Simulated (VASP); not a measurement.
# How long does r²SCAN take for Li5GeF?

The system is a crystal of composition Li5GeF. A run at the r²SCAN level (7 atoms, 10×10×6 k mesh) took 25 min in VASP, with 1 MPI rank on an Intel Xeon.

Cell: 7 atoms, space group P4/mmm, edges of 3.718, 3.718 and 8.663 Å, angles of 90°, 17.11 Å³ per atom. Single points with forces and stress, computed with VASP 6.6.1. Settings: a 10×10×6 k mesh; no spin polarisation.
- PBE (plane waves to 520 eV with PAW (F, Ge_d, Li_sv); also fields on a grid): 13 min with 1 MPI rank on an AMD EPYC 9R45 (Zen 5); no gap, largest force 0.001 eV/Å
- r²SCAN (plane waves to 830 eV with PAW (F, Ge_d, Li_sv)): 25 min with 1 MPI rank on an Intel Xeon; no gap, pressure −0.3 GPa, largest force 0.059 eV/Å

No cost ratio is given, since the runs differ in hardware and settings. The time of r²SCAN includes a first step with PBE, which took 6.0 min.

Each step of the r²SCAN run was launched with `mpirun -np 1 vasp_std > vasp.out`.

Times are wall-clock times, each measured once on a host shared with other jobs, which makes it rough. Results belong to these settings; their convergence is not shown here.
